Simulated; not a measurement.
How long does r²SCAN take for C3H9BOSi?

C3H9BOSi (SMILES [SiH3]C1CBOC1) has 15 atoms, and is taken here as neutral and with spin multiplicity 1. A run at the r²SCAN-D4/def2-SVP level (133 basis functions) finished in 1.3 s, on 4 threads of an Arm Neoverse V2. Every run below took under ten seconds.

Neighbour distances include: Si–C 1.90 Å, C–O 1.42 Å, B–O 1.33 Å, C–C 1.54 Å. Single points, run with an electronic-structure code. Each one ran with 4 threads of an Arm Neoverse V2.

Method     Basis                     Energy (hartree)  Wall time  Notes
r²SCAN-D4  def2-SVP (133 functions)  −508.92303        1.3 s      no search from other starts
HF         STO-3G (43 functions)     −501.37162        0.14 s

No cost ratio is given, since the runs differ in settings.

The r²SCAN-D4/def2-SVP run was launched with:
    dft run input.yaml --threads 4 --pin off --max-ram 7830MiB --events-out events.jsonl --progress --plain --runs-dir runs

Each time is the wall time of a single run on a shared host, where other jobs can slow it. The times of the program are those of a development build of December 2026. Unless noted, its times include a search for a lower state from other starts. The results hold for the settings shown, and need not be converged.
